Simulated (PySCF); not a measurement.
# What KT3 and PBE0 cost for C6H11AsO

C6H11AsO (SMILES O=CC1CCC[AsH]C1) has 19 atoms, and is taken here as neutral and with spin multiplicity 1. An NMR calculation at the PBE0/pcSseg-1 level (215 basis functions) needed 41 s in PySCF, on 1 thread of an Arm Neoverse V1. Every run below took under a minute.

Neighbour distances include: C–As 1.97 to 1.98 Å, C–O 1.20 Å, C–C 1.51 to 1.53 Å, As–H 1.53 Å. NMR calculations, run with PySCF 2.14.0 (with in-house routines). Settings: pcSseg-1 (215 functions); density fitting. Each run used 1 thread of an Arm Neoverse V1.

| Method | Mean C shielding (ppm) | Mean H shielding (ppm) | HOMO–LUMO gap (eV) | Wall time | Notes |
| --- | --- | --- | --- | --- | --- |
| KT3 | 123.8 | 28.89 | 3.94 | 58 s |  |
| PBE0 | 124.4 | 28.88 | 6.17 | 41 s | also field gradients |

No ratio is drawn from the two times, since the runs differ in settings.

Times are wall-clock times, each measured once on a shared host, where other jobs can slow it. Results belong to these settings; their convergence is not shown here.
